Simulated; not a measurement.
# C3H3FMgO2 at 4 levels of theory: results, times and hardware

C3H3FMgO2 (SMILES [F][Mg-]1[O]C=CC=[O+]1) has 10 atoms, and is taken here as neutral and with spin multiplicity 3, which need not be its ground state. A run at the CCSD(T)/def2-SVP level (117 basis functions) needed 3.1 min, on 2 threads of an Arm Neoverse V1. Every run below took under five minutes.

Neighbour distances include: Mg–F 1.76 Å, Mg–O 1.95 Å, C–O 1.29 Å, C–C 1.44 Å. Single points, computed with an electronic-structure code. Settings: unrestricted. Hardware for each run: 2 threads of an Arm Neoverse V1.

| Method | Basis | Energy (hartree) | Correlation energy (hartree) | Wall time | Notes |
| --- | --- | --- | --- | --- | --- |
| MP2 | def2-TZVPP (260 functions) | −565.68089 | −1.35176 | 29 s | 7 frozen orbitals |
| CCSD(T) | def2-SVP (117 functions) | −564.82979 | −1.00662 | 3.1 min | 7 frozen orbitals |

No cost ratio is given, since the runs differ in settings.

Another geometry was used too. Neighbour distances include: Mg–F 1.76 Å, Mg–O 1.95 Å, C–O 1.26 Å, C–C 1.40 Å. Single point, run with an electronic-structure code. Settings: def2-SVPD (174 functions); unrestricted. PBE0 took 13 s on 2 threads of an Arm Neoverse V1. Result: energy −565.71287 hartree.

Another geometry was used too. Neighbour distances include: Mg–F 1.73 Å, Mg–O 1.88 to 1.95 Å, C–O 1.26 Å, C–C 1.40 to 1.41 Å. Single point, computed with an electronic-structure code. Settings: def2-SVP (117 functions); unrestricted; no search from other starts. r²SCAN-D4 took 6.3 s on 2 threads of an Arm Neoverse V1. Result: energy −565.95554 hartree.

The CCSD(T)/def2-SVP run was launched with `dft run input.yaml --threads 2 --pin off --max-ram 5220MiB --events-out events.jsonl --progress --plain --runs-dir runs`.

Each time is the wall time of a single run on a shared host, where other jobs can slow it. The times of the program are those of a development build of December 2026. Unless noted, its times include a search for a lower state from other starts. The results hold for the settings shown, and need not be converged.
